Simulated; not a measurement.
# W33S63: results and run times by method

The system is a supercell of composition W33S63 with a charge of +1 per cell. A run at the HSE06 level (96 atoms, 1×1×1 shifted k mesh) took 2.0 min, on one NVIDIA H100 GPU and 4 threads of an AMD EPYC 7R13 (Zen 3), building on an earlier run. Every run below took under five minutes.

Cell: 96 atoms, edges of 12.508, 12.508 and 12.165 Å, angles of 90°, 90° and 120°, 17.17 Å³ per atom. Single points with forces, run with an electronic-structure code. Settings: a 1×1×1 shifted k mesh; spin-polarised; total moment held. Each run used one NVIDIA H100 GPU and 4 threads of an AMD EPYC 7R13 (Zen 3).
- PBE (plane waves to 420 eV with PAW (an earlier set); started from an earlier run): 5.8 s; gap 0.77 eV, largest force 0.023 eV/Å, net moment 1.00 μB
- r²SCAN (plane waves to 500 eV with PAW (an earlier set)): 9.4 s; gap 1.07 eV, largest force 0.317 eV/Å, net moment 1.00 μB
- HSE06 (plane waves to 420 eV with PAW (an earlier set); started from an earlier run; also populations, field gradients and analysis of states): 2.0 min; largest force 0.532 eV/Å

No ratio to PBE is drawn for r²SCAN or HSE06, since the runs differ in settings. At one k point in this cell, the results of HSE06 may be off.

Times are wall-clock times, each measured once on a shared host, where other jobs can slow it. Other jobs may have used the GPU too. The program was a development build of December 2026, and later builds may differ in speed. With spin, its times can include a search for a lower state. Gaps lie between the cell's highest filled and lowest empty level on the k mesh. The results hold for the settings shown, and need not be converged.
